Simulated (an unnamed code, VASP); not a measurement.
# GaAl15As16 at 2 levels of theory: results, times and hardware

The system is a periodic cell of composition GaAl15As16. A run at the HSE06+SOC level (128 atoms, 1×1×1 k mesh) needed 24 min in the unnamed code, on one NVIDIA GB200 GPU and 8 threads of an Arm Neoverse V2.

Cell: 128 atoms, space group P1, edges of 16.047 Å, angles of 60°, 22.83 Å³ per atom. Single point with forces, populations and analysis of states, run with the unnamed code. Settings: plane waves to 420 eV with PAW; a 1×1×1 k mesh; noncollinear spin. HSE06+SOC took 24 min on one NVIDIA GB200 GPU and 8 threads of an Arm Neoverse V2. Result: gap 1.99 eV, largest force 0.068 eV/Å.

The cell is the same as above. Single point with forces, stress and fields on a grid, computed with VASP 6.6.1. Settings: plane waves to 520 eV with PAW (Al, As, Ga_d); a 1×1×1 shifted k mesh; no spin polarisation; PBEsol. Result: gap 1.88 eV, pressure 0.3 GPa, largest force 0.036 eV/Å.

The HSE06+SOC run was launched with `dft run in.yaml --threads 8 --pin off --max-ram 118750MiB --runs-dir r --events-out ev --progress --plain --backend cuda --devices 0, --max-vram 170GiB`.

Each time is the wall time of a single run on a host shared with other jobs, which makes it rough. Other jobs may have used the GPU too. The unnamed code was a development build of December 2026, and later builds may differ in speed. With spin, its times can include a search for a lower state. Gaps are read on the k mesh, which can miss the band edges. Results belong to these settings; their convergence is not shown here.
